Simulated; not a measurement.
# CdTl2SnTe4: results and run times by method

The system is a crystal of composition CdTl2SnTe4. A run at the HSE06 level (8 atoms, 4×4×4 k mesh) took 2.7 min, on one NVIDIA H100 GPU and 2 threads of an AMD EPYC 7R13 (Zen 3).

Cell: 8 atoms, space group I-42m, edges of 7.015 Å, angles of 105.4°, 105.4° and 118°, 32.66 Å³ per atom. Single points with forces, stress and bands on a path, run with an electronic-structure code. Settings: no spin polarisation.

| Method | Basis | k mesh | Gap (eV) | Pressure (GPa) | Largest force (eV/Å) | Wall time | Hardware | Notes |
| --- | --- | --- | --- | --- | --- | --- | --- | --- |
| PBE | PAW, 420 eV | 6×6×6 | 0.35 | 1.7 | 0.214 | 50 s | 2 threads, AMD EPYC 7R13 (Zen 3) |  |
| r²SCAN | PAW, 500 eV | 6×6×6 | 0.63 | 0.9 | 0.027 | 54 s | 2 threads, AMD EPYC 7R13 (Zen 3) | also fields on a grid |
| HSE06 | PAW, 420 eV | 4×4×4 | 1.05 | 0.6 | 0.112 | 2.7 min | 1 × NVIDIA H100 + 2 threads, AMD EPYC 7R13 (Zen 3) |  |
| PBE0 | PAW, 420 eV | 4×4×4 | 1.63 | 0.6 | 0.142 | 3.7 min | 1 × NVIDIA H100 + 2 threads, AMD EPYC 7R13 (Zen 3) | also fields on a grid |

No ratio to PBE is drawn for r²SCAN, HSE06 or PBE0, since the runs differ in hardware or settings.

Starting cell: 8 atoms, space group I-42m, edges of 6.965 Å, angles of 105.6°, 105.6° and 117.6°, 32.02 Å³ per atom. Relaxations of cell and atoms, run with an electronic-structure code. Settings: no spin polarisation.

| Method | Basis | k mesh | Relaxed volume (Å³/atom) | Gap (eV) | Wall time | Hardware |
| --- | --- | --- | --- | --- | --- | --- |
| PBE | PAW, 420 eV | 8×8×8 | 34.53 | 0.44 | 11 min | 1 thread, Arm Neoverse V1 |
| r²SCAN | PAW (an earlier set), 500 eV | 6×6×6 | 34.00 | 0.83 | 3.6 min | 2 threads, Intel Xeon Platinum 8488C (Sapphire Rapids) |

No ratio is drawn from the two times, since the runs differ in hardware and settings.

The r²SCAN (relaxation) run was launched with `dft run input.yaml --threads 2 --pin off --max-ram 5632MiB --backend cpu --events-out ev --progress --plain --runs-dir out`.

Each time is the wall time of a single run on a host shared with other jobs, which makes it rough. Other jobs may have used the GPU too. The program was a development build of December 2026, and later builds may differ in speed. Gaps are read on the k mesh, which can miss the band edges. The results hold for the settings shown, and need not be converged.
